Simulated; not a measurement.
Timings for C5H7N3: r²SCAN, CCSD(T) and more

C5H7N3 (SMILES Cc1nnccc1N) has 15 atoms, and is taken here as neutral and with spin multiplicity 1. A run at the CCSD(T)/def2-SVP level (147 basis functions) needed 38 s, on 4 threads of an Arm Neoverse V2. Every run below took under a minute.

Neighbour distances include: N–N 1.33 Å, C–N 1.34 to 1.37 Å, C–C 1.40 to 1.50 Å, N–H 1.02 Å. Single points, computed with an electronic-structure code. Hardware for each run: 4 threads of an Arm Neoverse V2.

Method   Basis                       Energy (hartree)  Correlation energy (hartree)  Wall time  Notes
MP2      def2-TZVPP (346 functions)  −358.26484        −1.41333                      11 s       8 frozen orbitals
CCSD(T)  def2-SVP (147 functions)    −357.69872        −1.24918                      38 s       8 frozen orbitals

No cost ratio is given, since the runs differ in settings.

Another geometry was used too. Neighbour distances include: N–N 1.30 Å, C–N 1.31 to 1.36 Å, C–C 1.39 to 1.50 Å, N–H 1.00 to 1.01 Å. Single point, run with an electronic-structure code. Settings: def2-SVP (147 functions); no search from other starts. r²SCAN-D4 took 2.1 s on 4 threads of an Arm Neoverse V2. Result: energy −358.50468 hartree.

The CCSD(T)/def2-SVP run was launched with:
    dft run input.yaml --threads 4 --pin off --max-ram 7830MiB --events-out events.jsonl --progress --plain --runs-dir runs

Each time is the wall time of a single run on a shared host, where other jobs can slow it. The program was a development build of December 2026, and later builds may differ in speed. Unless noted, its times include a search for a lower state from other starts. Results belong to these settings; their convergence is not shown here.
